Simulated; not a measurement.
# GaAlNH5 at 3 levels of theory: results, times and hardware

GaAlNH5 has 8 atoms, and is taken here as neutral and with spin multiplicity 1. A run at the CCSD(T)/def2-TZVP level (146 basis functions) finished in 7.8 s, on 2 threads of an Intel Xeon 6975P-C (Granite Rapids). Every run below took under ten seconds.

Neighbour distances: Ga–Al 2.65 Å, Al–N 1.78 Å, Al–H 1.67 to 1.68 Å, N–H 1.01 Å. Single points, computed with an electronic-structure code. Each one ran with 2 threads of an Intel Xeon 6975P-C (Granite Rapids).
- r²SCAN-D4 (def2-SVP, 89 functions; no search from other starts): 0.82 s; energy −2224.61652 hartree, HOMO–LUMO gap 3.44 eV
- HF (STO-3G, 37 functions): 0.30 s; energy −2196.40479 hartree

No cost ratio is given, since the runs differ in settings.

Another geometry was used too. Neighbour distances: Ga–Al 2.53 Å, Al–N 1.78 Å, Al–H 1.67 to 1.70 Å, N–H 1.02 Å. Single point, run with an electronic-structure code. Settings: def2-TZVP (146 functions). CCSD(T) (15 frozen orbitals) took 7.8 s on 2 threads of an Intel Xeon 6975P-C (Granite Rapids). Result: energy −2223.14412 hartree, correlation energy −0.56927 hartree.

The CCSD(T)/def2-TZVP run was launched with `dft run input.yaml --threads 2 --pin off --max-ram 4350MiB --events-out events.jsonl --progress --plain --runs-dir runs`.

Each time is the wall time of a single run on a host shared with other jobs, which makes it rough. The program was a development build of December 2026, and later builds may differ in speed. Unless noted, its times include a search for a lower state from other starts. Results belong to these settings; their convergence is not shown here.
